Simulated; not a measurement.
# Fe2O2: results and run times by method

Fe2O2 has 4 atoms, and is taken here as neutral and with spin multiplicity 5, which need not be its ground state. A run at the RPA@PBE/def2-TZVP level (152 basis functions) took 20 s, on 4 threads of an Arm Neoverse V1, building on an earlier run.

Neighbour distances: Fe–Fe 2.34 Å, Fe–O 1.58 to 1.78 Å. Single points, run with an electronic-structure code. Settings: unrestricted; no search from other starts. Hardware for each run: 4 threads of an Arm Neoverse V1.

| Method | Basis | Energy (hartree) | Correlation energy (hartree) | Wall time | Notes |
| --- | --- | --- | --- | --- | --- |
| PBE-D4 | def2-TZVP (152 functions) | −2677.34766 | – | 9.5 s | started from an earlier run |
| r²SCAN-D4 | def2-TZVP (152 functions) | −2677.82849 | – | 40 s | started from an earlier run |
| HF | STO-3G (46 functions) | −2645.55641 | – | 1.9 s |  |
| B3LYP-D4 | def2-TZVP (152 functions) | −2677.96972 | – | 17 s | started from an earlier run |
| PBE0-D4 | def2-TZVP (152 functions) | −2677.27713 | – | 17 s | started from an earlier run |
| ωB97X-V | def2-TZVP (152 functions) | −2677.51578 | – | 54 s | started from an earlier run |
| RPA@PBE | def2-TZVP (152 functions) | −2676.47583 | −2.45076 | 20 s | 12 frozen orbitals; started from an earlier run |

No ratio to PBE-D4/def2-TZVP is drawn for the higher levels, because of a start from an earlier run. ⟨S²⟩ of the unrestricted determinant reaches 10.65, against 6.00 for a pure spin state.

The RPA@PBE/def2-TZVP run was launched with `dft run in.yaml --threads 4 --pin off --events-out ev --progress --plain --max-ram 3916MiB`.

Each time is the wall time of a single run on a host shared with other jobs, which makes it rough. The program was a development build of December 2026, and later builds may differ in speed. The results hold for the settings shown, and need not be converged.
